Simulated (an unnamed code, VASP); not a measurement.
# The cost of calculations on SiS2

The system is a slab of composition SiS2. A run at the HSE06 level (3 atoms, 6×6×1 k mesh) finished in 28 s in the unnamed code, on 4 threads of an Arm Neoverse V2.

Cell: 3 atoms, edges of 3.230, 3.230 and 29.369 Å, angles of 90°, 90° and 120°. Single points with forces and stress, computed with the unnamed code. Settings: no spin polarisation.

| Method | Basis | k mesh | Gap (eV) | Largest force (eV/Å) | Wall time | Hardware | Notes |
| --- | --- | --- | --- | --- | --- | --- | --- |
| PBE | PAW, 420 eV | 12×12×1 | 0.19 | 0.263 | 3.1 s | 4 threads, Arm Neoverse V1 | also bands on a path |
| PBEsol | PAW, 420 eV | 6×6×1 | 0.11 | 0.099 | 0.85 s | 4 threads, Arm Neoverse V2 |  |
| r²SCAN | PAW, 500 eV | 12×12×1 | 0.47 | 0.000 | 7.8 s | 4 threads, Arm Neoverse V1 | also bands on a path |
| HF | PAW, 420 eV | 6×6×1 | 6.55 | 0.895 | 23 s | 1 × NVIDIA H100 + 2 threads, AMD EPYC 7R13 (Zen 3) | also bands on a path |
| HSE06 | PAW, 420 eV | 6×6×1 | 0.91 | 0.227 | 28 s | 4 threads, Arm Neoverse V2 |  |
| PBE0 | PAW, 420 eV | 6×6×1 | 1.62 | 0.247 | 35 s | 1 × NVIDIA H100 + 2 threads, AMD EPYC 7R13 (Zen 3) | also bands on a path |

No ratio to PBE is drawn for r²SCAN, HSE06 or PBE0, since the runs differ in hardware or settings. The gap is 0.80 eV wider with HSE06 than with PBEsol.

The cell is the same as above. Single points with forces and stress, computed with VASP 6.6.1. Settings: no spin polarisation. Hardware for each run: 1 MPI rank on an Intel Xeon.

| Method | Basis | k mesh | Gap (eV) | Largest force (eV/Å) |
| --- | --- | --- | --- | --- |
| PBE | PAW (S, Si), 400 eV | 9×9×1 | 0.28 | 0.230 |
| r²SCAN | PAW (S, Si), 440 eV | 6×6×1 | 0.46 | 0.042 |
| HF | PAW (S, Si), 400 eV | 6×6×1 | 6.53 | 1.019 |
| r²SCAN0 | PAW (S, Si), 440 eV | 6×6×1 | 1.78 | 0.409 |

The starting cell is the same as above. Relaxation of the atoms and part of the cell, computed with the unnamed code. Settings: plane waves to 420 eV with PAW; a 6×6×1 k mesh; no spin polarisation. HSE06 took 51 s on one NVIDIA H100 GPU and 2 threads of an AMD EPYC 7R13 (Zen 3). Result: gap 0.92 eV.

Another structure of this composition, at the start: 3 atoms, edges of 3.300, 3.300 and 28.983 Å, angles of 90°, 90° and 120°. Relaxations of the atoms and part of the cell, computed with the unnamed code. Settings: a 12×12×1 k mesh; no spin polarisation. Each run used one NVIDIA H100 GPU and 2 threads of an AMD EPYC 7R13 (Zen 3).

| Method | Basis | Gap (eV) | Wall time |
| --- | --- | --- | --- |
| LDA | PAW, 420 eV | 1.26 | 4.3 s |
| r²SCAN | PAW, 500 eV | 1.81 | 6.3 s |

No ratio is drawn from the two times, since the runs differ in settings.

The HSE06 (single point) run was launched with `dft run input.yaml --threads 4 --pin off --max-ram 4608MiB --backend cpu --events-out ev --progress --plain --runs-dir out`.

Each time is the wall time of a single run on a shared host, where other jobs can slow it. Other jobs may have used the GPU too. The unnamed code was a development build of December 2026, and later builds may differ in speed. Gaps lie between the cell's highest filled and lowest empty level on the k mesh. The results hold for the settings shown, and need not be converged.
